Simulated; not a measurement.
The cost of calculations on Ba6Sn8Ge2O24

The system is a supercell of composition Ba6Sn8Ge2O24. A run at the HSE06 level (40 atoms, 1×1×1 shifted k mesh) took 24 s, on one NVIDIA H100 GPU and 2 threads of an AMD EPYC 7R13 (Zen 3). Every run below took under five minutes.

Cell: 40 atoms, edges of 8.244 Å, angles of 90°, 14.01 Å³ per atom. Single point with forces, populations and analysis of states, computed with an electronic-structure code. Settings: plane waves to 420 eV with PAW; a 1×1×1 shifted k mesh; no spin polarisation; symmetry off. HSE06 took 24 s on one NVIDIA H100 GPU and 2 threads of an AMD EPYC 7R13 (Zen 3). Result: gap 3.22 eV, largest force 0.453 eV/Å.

Starting cell: 40 atoms, edges of 8.244 Å, angles of 90°, 14.01 Å³ per atom. Its atoms' positions may differ from those above. Relaxation of the atoms, computed with an electronic-structure code. Further output: populations. Settings: plane waves to 420 eV with PAW; a 1×1×1 shifted k mesh; no spin polarisation; symmetry off. PBEsol took 69 s on one NVIDIA H100 GPU and 2 threads of an AMD EPYC 7R13 (Zen 3). Result: gap 2.21 eV.

The HSE06 run was launched with:
    dft run in.yaml --threads 2 --pin off --max-ram 20900MiB --runs-dir r --events-out ev --progress --plain --backend cuda --devices 0, --max-vram 18GiB

Each time is the wall time of a single run on a host shared with other jobs, which makes it rough. Other jobs may have used the GPU too. The times of the program are those of a development build of December 2026. Gaps lie between the cell's highest filled and lowest empty level on the k mesh. The 1×1×1 mesh is coarse, and a denser one would cost more. Results belong to these settings; their convergence is not shown here.
